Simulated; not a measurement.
The cost of calculations on C5H7NSi2

C5H7NSi2 (SMILES N#CC=C[SiH2]C#C[SiH3]) has 15 atoms, and is taken here as neutral and with spin multiplicity 1. A run at the CCSD(T)/def2-SVP level (155 basis functions) finished in 35 s, on 4 threads of an Arm Neoverse V1. Every run below took under a minute.

Neighbour distances include: Si–C 1.83 to 1.87 Å, C–N 1.17 Å, C–C 1.23 to 1.43 Å, Si–H 1.49 Å. Single points, run with an electronic-structure code. Each one ran with 4 threads of an Arm Neoverse V1.

Method   Basis                       Energy (hartree)  Correlation energy (hartree)  Wall time  Notes
MP2      def2-TZVPP (368 functions)  −826.96926        −1.19076                      13 s       16 frozen orbitals
CCSD(T)  def2-SVP (155 functions)    −826.37882        −1.08768                      35 s       16 frozen orbitals

No ratio is drawn from the two times, since the runs differ in settings.

Another geometry was used too. Neighbour distances include: Si–C 1.85 to 1.89 Å, C–N 1.15 Å, C–C 1.21 to 1.41 Å, Si–H 1.46 to 1.47 Å. Single point, run with an electronic-structure code. Settings: def2-SVP (155 functions); no search from other starts. r²SCAN-D4 took 1.9 s on 4 threads of an Arm Neoverse V1. Result: energy −827.81414 hartree.

The CCSD(T)/def2-SVP run was launched with:
    dft run input.yaml --threads 4 --pin off --max-ram 7830MiB --events-out events.jsonl --progress --plain --runs-dir runs

Times are wall-clock times, each measured once on a shared host, where other jobs can slow it. The program was a development build of December 2026, and later builds may differ in speed. Unless noted, its times include a search for a lower state from other starts. Results belong to these settings; their convergence is not shown here.
